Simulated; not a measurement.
# How long does r²SCAN take for IrPt3?

The system is a crystal of composition IrPt3. A relaxation of cell and atoms at the r²SCAN level (8 atoms, 8×8×8 k mesh) needed 9.7 min, on 1 thread of an Arm Neoverse V2.

Starting cell: 8 atoms, space group Cmmm, edges of 5.538 Å, angles of 60°, 15.02 Å³ per atom. Relaxation of cell and atoms, run with an electronic-structure code. Settings: plane waves to 500 eV with PAW; an 8×8×8 k mesh; no spin polarisation. r²SCAN took 9.7 min on 1 thread of an Arm Neoverse V2. Result: relaxed volume 15.01 Å³/atom, no gap.

Starting cell: 8 atoms, space group Cmmm, edges of 5.510 Å, angles of 60°, 14.79 Å³ per atom. Relaxation of cell and atoms, run with an electronic-structure code. Settings: plane waves to 420 eV with PAW; an 8×8×8 k mesh; no spin polarisation. PBEsol took 3.2 min on 1 thread of an Arm Neoverse V2. Result: relaxed volume 14.79 Å³/atom, no gap.

The r²SCAN run was launched with `dft run input.yaml --threads 1 --pin off --max-ram 2560MiB --backend cpu --events-out ev --progress --plain --runs-dir out`.

Each time is the wall time of a single run on a host shared with other jobs, which makes it rough. The program was a development build of December 2026, and later builds may differ in speed. The results hold for the settings shown, and need not be converged.
